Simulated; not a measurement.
# The cost of calculations on SiPH2F

SiPH2F (SMILES F.[Si][PH]) has 5 atoms, and is taken here as neutral and with spin multiplicity 1. A run at the r²SCAN-D4/def2-SVP level (60 basis functions) finished in 3.6 s, on 1 thread of an AMD EPYC (Zen 3).

Neighbour distances: Si–P 2.13 Å, P–H 1.41 Å, F–H 0.97 Å. No bond of normal length joins HF and SiPH, which come within 2.10 Å. Single points, run with an electronic-structure code. Hardware for each run: 1 thread of an AMD EPYC (Zen 3).

| Method | Basis | Energy (hartree) | Wall time | Notes |
| --- | --- | --- | --- | --- |
| r²SCAN-D4 | def2-SVP (60 functions) | −731.44167 | 3.6 s | no search from other starts |
| HF | STO-3G (25 functions) | −721.54694 | 0.97 s |  |

No cost ratio is given, since the runs differ in settings. A busy host probably lengthened the run of r²SCAN-D4/def2-SVP.

The r²SCAN-D4/def2-SVP run was launched with `dft run input.yaml --threads 1 --pin off --max-ram 2610MiB --events-out events.jsonl --progress --plain --runs-dir runs`.

Times are wall-clock times, each measured once on a shared host, where other jobs can slow it. The program was a development build of December 2026, and later builds may differ in speed. Unless noted, its times include a search for a lower state from other starts. Results belong to these settings; their convergence is not shown here.
